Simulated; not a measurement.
# Timings for CH4AlBSi: r²SCAN, CCSD(T) and more

CH4AlBSi has 8 atoms, and is taken here as neutral and with spin multiplicity 1. A run at the CCSD(T)/def2-TZVP level (160 basis functions) needed 18 s, on 2 threads of an Arm Neoverse V1. Every run below took under a minute.

Neighbour distances include: Al–Si 2.42 Å, Si–C 1.89 Å, Al–C 2.11 Å, B–Si 1.94 Å. Single points, run with an electronic-structure code. Each run used 2 threads of an Arm Neoverse V1.
- PBE0 (def2-TZVPD, 196 functions; also forces): 6.3 s; energy −596.92526 hartree, HOMO–LUMO gap 4.87 eV, dipole 0.26 D
- CCSD(T) (def2-TZVP, 160 functions; 12 frozen orbitals): 18 s; energy −596.19028 hartree, correlation energy −0.51045 hartree

No ratio is drawn from the two times, since the runs differ in settings.

Another geometry was used too. Neighbour distances include: Al–Si 2.42 Å, Si–C 2.12 Å, Al–C 2.06 Å, B–Si 1.93 Å. Single point, run with an electronic-structure code. Settings: def2-SVP (84 functions); no search from other starts. r²SCAN-D4 took 1.5 s on 2 threads of an Arm Neoverse V1. Result: energy −596.87290 hartree.

The CCSD(T)/def2-TZVP run was launched with `dft run input.yaml --threads 2 --pin off --max-ram 4350MiB --events-out events.jsonl --progress --plain --runs-dir runs`.

Each time is the wall time of a single run on a host shared with other jobs, which makes it rough. The times of the program are those of a development build of December 2026. Unless noted, its times include a search for a lower state from other starts. The results hold for the settings shown, and need not be converged.
